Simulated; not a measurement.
What PBE and r²SCAN cost for WC

The system is a periodic cell of composition WC. A run at the r²SCAN level (32 atoms, 2×2×3 k mesh) needed 7.8 s, on 8 threads of an Intel Xeon Platinum 8375C (Ice Lake). Every run below took under ten seconds.

Cell: 32 atoms, space group P-6m2, edges of 8.158, 8.158 and 5.844 Å, angles of 69°, 69° and 76.7°, 10.52 Å³ per atom. Single points with forces and stress, run with an electronic-structure code. Settings: a 2×2×3 k mesh; no spin polarisation. Each one ran with 8 threads of an Intel Xeon Platinum 8375C (Ice Lake).

Method  Basis                         Gap (eV)  Pressure (GPa)  Largest force (eV/Å)  Wall time
LDA     PAW (an earlier set), 420 eV  none      −15.2           0.023                 4.0 s
PBE     PAW (an earlier set), 420 eV  none      −0.2            0.022                 4.1 s
r²SCAN  PAW (an earlier set), 500 eV  none      −4.4            0.024                 7.8 s

No ratio to PBE is drawn for r²SCAN, since the runs differ in settings.

The r²SCAN run was launched with:
    dft run input.yaml --threads 8 --pin off --max-ram 18841MiB --backend cpu --events-out ev --progress --plain --runs-dir out

Times are wall-clock times, each measured once on a shared host, where other jobs can slow it. The times of the program are those of a development build of December 2026. Results belong to these settings; their convergence is not shown here.
